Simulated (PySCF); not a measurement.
# The cost of calculations on C6H8O2Yb

C6H8O2Yb has 17 atoms, and is taken here with a charge of +1 and with spin multiplicity 1. A run at the B3LYP level (185 basis functions) finished in 37 s in PySCF, on 4 threads of an Intel Xeon at 2.5 GHz (Skylake/Cascade Lake), building on an earlier run. Every run below took under five minutes.

Neighbour distances include: Yb–O 1.96 Å, Yb–C 2.89 to 2.90 Å, C–C 1.41 to 1.42 Å, O–H 0.97 Å. Single points with forces, computed with PySCF 2.14.0. Settings: Yb lcecp-1-SVP with ECP59, C def2-SVP, H def2-SVP, O def2-SVP (185 functions); density fitting; 13 f electrons in the core, outside the multiplicity; started from an earlier run. Each one ran with 4 threads of an Intel Xeon at 2.5 GHz (Skylake/Cascade Lake).

| Method | Energy (hartree) | HOMO–LUMO gap (eV) | Wall time |
| --- | --- | --- | --- |
| BLYP | −422.80745 | 3.54 | 39 s |
| revPBE | −422.89410 | 3.58 | 39 s |
| TPSS | −423.03708 | 3.78 | 62 s |
| B3LYP | −422.99176 | 5.39 | 37 s |

No ratio to BLYP is drawn for TPSS or B3LYP, because of a start from an earlier run.

The B3LYP run was launched with `OMP_NUM_THREADS=4 python run.py`.

Times are wall-clock times, each measured once on a host shared with other jobs, which makes it rough. The results hold for the settings shown, and need not be converged.
